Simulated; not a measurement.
# C3HFO at 3 levels of theory: results, times and hardware

C3HFO (SMILES O=C=C=CF) has 6 atoms, and is taken here as neutral and with spin multiplicity 1. A run at the CCSD(T)/def2-TZVP level (161 basis functions) needed 14 s, on 2 threads of an Intel Xeon 6975P-C (Granite Rapids).

Neighbour distances: C–F 1.35 Å, C–O 1.18 Å, C–C 1.31 to 1.33 Å, C–H 1.10 Å. Single points, run with an electronic-structure code. Each one ran with 2 threads of an Intel Xeon 6975P-C (Granite Rapids).

| Method | Basis | Energy (hartree) | Correlation energy (hartree) | HOMO–LUMO gap (eV) | Dipole (D) | Wall time | Notes |
| --- | --- | --- | --- | --- | --- | --- | --- |
| PBE0 | def2-TZVPD (200 functions) | −289.70818 | – | 4.75 | 1.91 | 2.2 s | also forces |
| CCSD(T) | def2-TZVP (161 functions) | −289.48432 | −0.97715 | – | – | 14 s | 5 frozen orbitals |

No ratio is drawn from the two times, since the runs differ in settings.

Another geometry was used too. Neighbour distances: C–F 1.34 Å, C–O 1.16 Å, C–C 1.28 to 1.31 Å, C–H 1.08 Å. Single point, run with an electronic-structure code. Settings: def2-SVP (75 functions); no search from other starts. r²SCAN-D4 took 0.77 s on 2 threads of an Intel Xeon 6975P-C (Granite Rapids). Result: energy −289.53787 hartree.

The CCSD(T)/def2-TZVP run was launched with `dft run input.yaml --threads 2 --pin off --max-ram 4350MiB --events-out events.jsonl --progress --plain --runs-dir runs`.

Times are wall-clock times, each measured once on a shared host, where other jobs can slow it. The program was a development build of December 2026, and later builds may differ in speed. Unless noted, its times include a search for a lower state from other starts. Results belong to these settings; their convergence is not shown here.
